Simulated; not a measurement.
# Li6H7 at 6 levels of theory: results, times and hardware

Li6H7 has 13 atoms, and is taken here as neutral and with spin multiplicity 2. A run at the CCSD(T)/def2-TZVP level (126 basis functions) finished in 56 s, on 2 threads of an Arm Neoverse V2, building on an earlier run.

Neighbour distances: Li–Li 2.46 to 3.06 Å, Li–H 1.76 to 1.96 Å. Single points, run with an electronic-structure code. Settings: def2-TZVP (126 functions); unrestricted; no search from other starts; started from an earlier run. Hardware for each run: 2 threads of an Arm Neoverse V2.
- PBE-D4 (also forces): 3.1 s; energy −49.18965 hartree, dipole 0.36 D
- r²SCAN-D4: 6.0 s; energy −49.30950 hartree
- HSE06-D4: 3.1 s; energy −49.21407 hartree
- PBE0-D4: 3.5 s; energy −49.22285 hartree
- r²SCANh-D4: 6.0 s; energy −49.30797 hartree
- CCSD(T) (no frozen orbitals): 56 s; energy −49.18026 hartree, correlation energy −0.42111 hartree

No ratio to PBE-D4 is drawn for the higher levels, since the runs differ in settings.

The CCSD(T) run was launched with `dft run in.yaml --threads 2 --pin off --events-out ev --progress --plain --max-ram 4352MiB`.

Each time is the wall time of a single run on a host shared with other jobs, which makes it rough. The times of the program are those of a development build of December 2026. The results hold for the settings shown, and need not be converged.
